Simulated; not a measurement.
How long does CCSD(T) take for CHBrIN?

CHBrIN (SMILES N=C(Br)I) has 5 atoms, and is taken here as neutral and with spin multiplicity 1. A run at the CCSD(T)/def2-TZVPP level (174 basis functions) needed 79 s, on 2 threads of an Intel Xeon Platinum 8488C (Sapphire Rapids). Every run below took under five minutes.

Neighbour distances: C–I 2.12 Å, C–Br 1.89 Å, C–N 1.24 Å, N–H 1.02 Å. Single points, computed with an electronic-structure code. Settings: core potential. Each one ran with 2 threads of an Intel Xeon Platinum 8488C (Sapphire Rapids).

Method      Basis                       Energy (hartree)  Correlation energy (hartree)  HOMO–LUMO gap (eV)  Dipole (D)  Wall time  Notes
BLYP-D4     def2-TZVPP (174 functions)  −2965.30237       –                             3.68                –           1.6 s
revPBE-D4   def2-TZVPP (174 functions)  −2965.15552       –                             3.79                –           1.5 s
B97M-V      def2-TZVPP (174 functions)  −2964.85228       –                             4.32                –           6.0 s
r²SCAN-D4   def2-TZVPP (174 functions)  −2965.39093       –                             4.16                1.26        3.4 s      also forces
HSE06-D4    def2-TZVPP (174 functions)  −2964.94844       –                             5.06                –           3.1 s
PBE0-D4     def2-TZVPP (174 functions)  −2964.95010       –                             5.83                –           2.7 s
r²SCAN0-D4  def2-TZVPP (174 functions)  −2965.34496       –                             6.08                –           3.9 s
PBE-QIDH    def2-TZVPP (174 functions)  −2964.46471       –                             –                   –           6.0 s      15 frozen orbitals
MP2         def2-QZVPP (315 functions)  −2963.68064       −1.64760                      –                   –           16 s       15 frozen orbitals
RPA@PBE     def2-TZVPP (174 functions)  −2963.50057       −1.57414                      –                   –           4.8 s      15 frozen orbitals
CCSD(T)     def2-TZVPP (174 functions)  −2963.12921       −1.15101                      –                   –           79 s       15 frozen orbitals

On like hardware and at like settings, PBE-QIDH/def2-TZVPP took about 3.9 times as long as BLYP-D4/def2-TZVPP, RPA@PBE/def2-TZVPP about 3.1 times and CCSD(T)/def2-TZVPP about 51 times. No ratio to BLYP-D4/def2-TZVPP is drawn for r²SCAN-D4/def2-TZVPP or MP2/def2-QZVPP, since the runs differ in settings.

The CCSD(T)/def2-TZVPP run was launched with:
    dft run in.yaml --threads 2 --pin off --events-out ev --progress --plain --max-ram 4352MiB

Times are wall-clock times, each measured once on a shared host, where other jobs can slow it. The program was a development build of December 2026, and later builds may differ in speed. Unless noted, its times include a search for a lower state from other starts. Results belong to these settings; their convergence is not shown here.
